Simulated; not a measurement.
# How long does CCSD(T) take for SiClF?

SiClF has 3 atoms, and is taken here with a charge of +1 and with spin multiplicity 4, which need not be its ground state. A run at the CCSD(T)/def2-QZVPP level (197 basis functions) took 7.0 min, on 4 threads of an Arm Neoverse N1.

Neighbour distances: Si–Cl 2.04 Å, Si–F 1.60 Å. Single points, computed with an electronic-structure code. Settings: unrestricted.

| Method | Basis | Energy (hartree) | Correlation energy (hartree) | Wall time | Hardware | Notes |
| --- | --- | --- | --- | --- | --- | --- |
| PBE | cc-pVDZ (50 functions) | −848.62285 | – | 10 s | 1 thread, Arm Neoverse V1 |  |
| r²SCAN | cc-pVDZ (50 functions) | −848.95448 | – | 38 s | 1 thread, Arm Neoverse V1 | also forces |
| HF | cc-pVDZ (50 functions) | −847.45198 | – | 1.7 s | 1 thread, Arm Neoverse V1 |  |
| B3LYP | cc-pVDZ (50 functions) | −849.07357 | – | 7.0 s | 1 thread, Arm Neoverse V1 |  |
| BHLYP | cc-pVDZ (50 functions) | −849.01495 | – | 6.5 s | 1 thread, Arm Neoverse V1 |  |
| CAM-B3LYP | cc-pVDZ (50 functions) | −849.03654 | – | 7.0 s | 1 thread, Arm Neoverse V1 |  |
| B2PLYP | cc-pVDZ (50 functions) | −848.70827 | – | 8.5 s | 1 thread, Arm Neoverse V1 | 11 frozen orbitals |
| RPA@PBE | cc-pVDZ (50 functions) | −847.99087 | −0.60495 | 16 s | 1 thread, Arm Neoverse V1 | 11 frozen orbitals |
| CCSD(T) | cc-pVDZ (50 functions) | −847.82728 | −0.37531 | 21 s | 1 thread, Arm Neoverse V1 | 11 frozen orbitals; also forces |
| CCSD(T) | def2-TZVPP (115 functions) | −848.04085 | −0.50778 | 18 s | 1 × NVIDIA H100 + 2 threads, AMD EPYC 7R13 (Zen 3) | 11 frozen orbitals |
| CCSD(T) | def2-QZVPP (197 functions) | −848.11388 | −0.55330 | 7.0 min | 4 threads, Arm Neoverse N1 | 11 frozen orbitals |
| CCSDT(Q) | cc-pVDZ (50 functions) | −847.82909 | −0.37711 | 92 s | 1 thread, Arm Neoverse V1 | 11 frozen orbitals |

No ratio to PBE/cc-pVDZ is drawn for the higher levels, because of different hardware or settings or searches for a lower state. CCSDT(Q)/cc-pVDZ lies 1.81 millihartree below CCSD(T)/cc-pVDZ. A busy host probably lengthened the run of CCSD(T)/def2-TZVPP.

The CCSD(T)/def2-QZVPP run was launched with `dft run in.yaml --threads 4 --pin off --events-out ev --progress --plain --max-ram 9574MiB`.

Times are wall-clock times, each measured once on a host shared with other jobs, which makes it rough. Other jobs may have used the GPU too. The times of the program are those of a development build of December 2026. Unless noted, its times include a search for a lower state from other starts. Results belong to these settings; their convergence is not shown here.
